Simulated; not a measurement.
# The cost of calculations on CH5BSi2

CH5BSi2 has 9 atoms, and is taken here as neutral and with spin multiplicity 1. A run at the CCSD(T)/def2-TZVPP level (216 basis functions) needed 61 s, on 2 threads of an Arm Neoverse V1. Every run below took under five minutes.

Neighbour distances include: Si–Si 2.19 Å, Si–C 1.87 Å, B–Si 1.87 to 2.28 Å, Si–H 1.73 Å. Single points, run with an electronic-structure code. Settings: def2-TZVPP (216 functions). Hardware for each run: 2 threads of an Arm Neoverse V1.
- PBE-D4: 2.6 s; energy −644.52101 hartree
- r²SCAN-D4: 6.0 s; energy −644.81037 hartree
- B3LYP-D4: 3.4 s; energy −644.96270 hartree
- PBE0-D4: 3.7 s; energy −644.58304 hartree, HOMO–LUMO gap 4.47 eV
- ωB97M-V: 12 s; energy −644.82046 hartree
- CCSD(T) (12 frozen orbitals): 61 s; energy −643.84580 hartree, correlation energy −0.58556 hartree

At the same numerical settings on the same kind of machine, r²SCAN-D4 took about 2.3 times as long as PBE-D4, ωB97M-V about 4.4 times and CCSD(T) about 23 times.

The CCSD(T) run was launched with `dft run in.yaml --threads 2 --pin off --events-out ev --progress --plain --max-ram 4352MiB`.

Each time is the wall time of a single run on a host shared with other jobs, which makes it rough. The program was a development build of December 2026, and later builds may differ in speed. Unless noted, its times include a search for a lower state from other starts. Results belong to these settings; their convergence is not shown here.
